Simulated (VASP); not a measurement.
# MoFe at 2 levels of theory: results, times and hardware

The system is a crystal of composition MoFe. A relaxation of cell and atoms at the r²SCAN level (2 atoms, 6×6×6 k mesh) needed 4.2 min in VASP, with 1 MPI rank on an AMD EPYC (Zen 5).

Starting cell: 2 atoms, space group Fm-3m, edges of 3.326 Å, angles of 60°, 13.01 Å³ per atom. Relaxations of cell and atoms, run with VASP 6.6.1. Settings: a 6×6×6 k mesh; no spin polarisation.

| Method | Basis | Relaxed volume (Å³/atom) | Gap (eV) | Wall time | Hardware |
| --- | --- | --- | --- | --- | --- |
| PBE | PAW (Fe, Mo_sv), 600 eV | 14.19 | none | 65 s | 1 MPI rank, Intel Xeon Platinum 8259CL (Cascade Lake) |
| r²SCAN | PAW (Fe, Mo_sv), 660 eV | 13.90 | none | 4.2 min | 1 MPI rank, AMD EPYC (Zen 5) |

No ratio is drawn from the two times, since the runs differ in hardware and settings. The time of r²SCAN includes a first relaxation with PBE, which took 90 s.

Each step of the r²SCAN run was launched with `mpirun -np 1 vasp_std > vasp.out`.

Each time is the wall time of a single run on a shared host, where other jobs can slow it. The results hold for the settings shown, and need not be converged.
